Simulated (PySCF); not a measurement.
# The cost of calculations on TaHCl5F

TaHCl5F has 8 atoms, and is taken here as neutral and with spin multiplicity 1. A run at the CCSD(T)/def2-SVP level (141 basis functions) took 5.6 min in PySCF, on 2 threads of an AMD EPYC 7R43 (Zen 3).

Neighbour distances: Ta–Cl 2.27 to 2.34 Å, Ta–F 1.85 Å, Cl–H 1.28 Å. No bond of normal length joins TaCl4F and HCl, which come within 2.66 Å. The geometry comes from a search for a transition state. Single points, run with PySCF 2.14.0. Settings: density fitting; core potential. Each run used 2 threads of an AMD EPYC 7R43 (Zen 3).

| Method | Basis | Energy (hartree) | Correlation energy (hartree) | HOMO–LUMO gap (eV) | Dipole (D) | Wall time | Notes |
| --- | --- | --- | --- | --- | --- | --- | --- |
| PBE-D4 | def2-TZVPP (311 functions) | −2457.93089 | – | 3.11 | 2.24 | 40 s |  |
| SVWN5 | def2-TZVPP (311 functions) | −2450.78858 | – | 3.00 | 2.35 | 26 s |  |
| r²SCAN-D4 | def2-TZVPP (311 functions) | −2458.76846 | – | 3.50 | 2.26 | 61 s |  |
| B3LYP-D4 | def2-TZVPP (311 functions) | −2459.02059 | – | 4.78 | 2.29 | 31 s |  |
| PBE0-D4 | def2-TZVPP (311 functions) | −2458.05813 | – | 5.23 | 2.29 | 28 s |  |
| ωB97M-V | def2-TZVPP (311 functions) | −2458.68798 | – | 9.59 | 2.24 | 2.0 min |  |
| B2PLYP | def2-TZVPP (311 functions) | −2458.10502 | – | – | – | 29 s | 26 frozen orbitals |
| MP2 | def2-TZVPP (311 functions) | −2455.96409 | −1.62278 | – | – | 13 s | 26 frozen orbitals |
| CCSD(T) | def2-SVP (141 functions) | −2454.63105 | −1.23667 | – | – | 5.6 min | 26 frozen orbitals |

At the same numerical settings on the same kind of machine, ωB97M-V/def2-TZVPP took about 3.0 times as long as PBE-D4/def2-TZVPP, B2PLYP/def2-TZVPP about 0.74 times and MP2/def2-TZVPP about 0.33 times. A ratio under one can come from fewer iterations or a quieter host. No ratio to PBE-D4/def2-TZVPP is drawn for CCSD(T)/def2-SVP, since the runs differ in settings.

The CCSD(T)/def2-SVP run was launched with `python input.py`.

Each time is the wall time of a single run on a host shared with other jobs, which makes it rough. Results belong to these settings; their convergence is not shown here.
